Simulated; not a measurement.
# The cost of calculations on C2H4F2Sn

C2H4F2Sn has 9 atoms, and is taken here as neutral and with spin multiplicity 1. A run at the CCSD(T)/def2-TZVPP level (230 basis functions) needed 2.8 min, on 4 threads of an Arm Neoverse V2. Every run below took under five minutes.

Neighbour distances: Sn–F 1.95 Å, C–C 1.33 Å, C–H 1.08 to 1.09 Å. No bond of normal length joins SnF2 and C2H4, which come within 2.79 Å. Single points, run with an electronic-structure code. Settings: core potential. Hardware for each run: 4 threads of an Arm Neoverse V2.

| Method | Basis | Energy (hartree) | Correlation energy (hartree) | HOMO–LUMO gap (eV) | Dipole (D) | Wall time | Notes |
| --- | --- | --- | --- | --- | --- | --- | --- |
| PBE-D4 | def2-TZVPP (230 functions) | −492.50670 | – | 4.06 | 3.63 | 1.9 s | also forces |
| r²SCAN-D4 | def2-TZVPP (230 functions) | −492.74896 | – | 4.49 | 3.72 | 3.5 s | also forces |
| B3LYP-D4 | def2-TZVPP (230 functions) | −492.89229 | – | 5.58 | 3.86 | 3.2 s | also forces |
| PBE0-D4 | def2-TZVPP (230 functions) | −492.51493 | – | 5.96 | – | 2.1 s |  |
| ωB97X-V | def2-TZVPP (230 functions) | −492.68366 | – | 10.09 | – | 6.0 s |  |
| B2PLYP | def2-TZVPP (230 functions) | −492.41402 | – | – | – | 4.1 s | 8 frozen orbitals |
| MP2 | def2-QZVPP (430 functions) | −491.93125 | −1.43602 | – | – | 15 s | 8 frozen orbitals |
| CCSD(T) | def2-TZVPP (230 functions) | −491.67862 | −1.20014 | – | – | 2.8 min | 8 frozen orbitals |

With matching settings and hardware, r²SCAN-D4/def2-TZVPP took about 1.8 times as long as PBE-D4/def2-TZVPP, and B3LYP-D4/def2-TZVPP about 1.7 times. No ratio to PBE-D4/def2-TZVPP is drawn for the other higher levels, since the runs differ in settings.

The CCSD(T)/def2-TZVPP run was launched with `dft run in.yaml --threads 4 --pin off --events-out ev --progress --plain --max-ram 10444MiB`.

Times are wall-clock times, each measured once on a host shared with other jobs, which makes it rough. The times of the program are those of a development build of December 2026. Unless noted, its times include a search for a lower state from other starts. The results hold for the settings shown, and need not be converged.
